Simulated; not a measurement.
# C4H8O2S2: results and run times by method

C4H8O2S2 (SMILES C=C(C)S(=O)(=O)SC) has 16 atoms, and is taken here as neutral and with spin multiplicity 1. A run at the r²SCAN-D4/def2-SVP level (160 basis functions) finished in 2.5 s, on 4 threads of an Arm Neoverse V1. Every run below took under ten seconds.

Neighbour distances include: S–S 2.11 Å, S–O 1.44 Å, C–S 1.80 to 1.81 Å, C–C 1.31 to 1.48 Å. Single points, run with an electronic-structure code. Each one ran with 4 threads of an Arm Neoverse V1.

| Method | Basis | Energy (hartree) | Wall time | Notes |
| --- | --- | --- | --- | --- |
| r²SCAN-D4 | def2-SVP (160 functions) | −1103.28480 | 2.5 s | no search from other starts |
| HF | STO-3G (56 functions) | −1087.89423 | 0.26 s |  |

No cost ratio is given, since the runs differ in settings.

The r²SCAN-D4/def2-SVP run was launched with `dft run input.yaml --threads 4 --pin off --max-ram 7830MiB --events-out events.jsonl --progress --plain --runs-dir runs`.

Each time is the wall time of a single run on a host shared with other jobs, which makes it rough. The program was a development build of December 2026, and later builds may differ in speed. Unless noted, its times include a search for a lower state from other starts. Results belong to these settings; their convergence is not shown here.
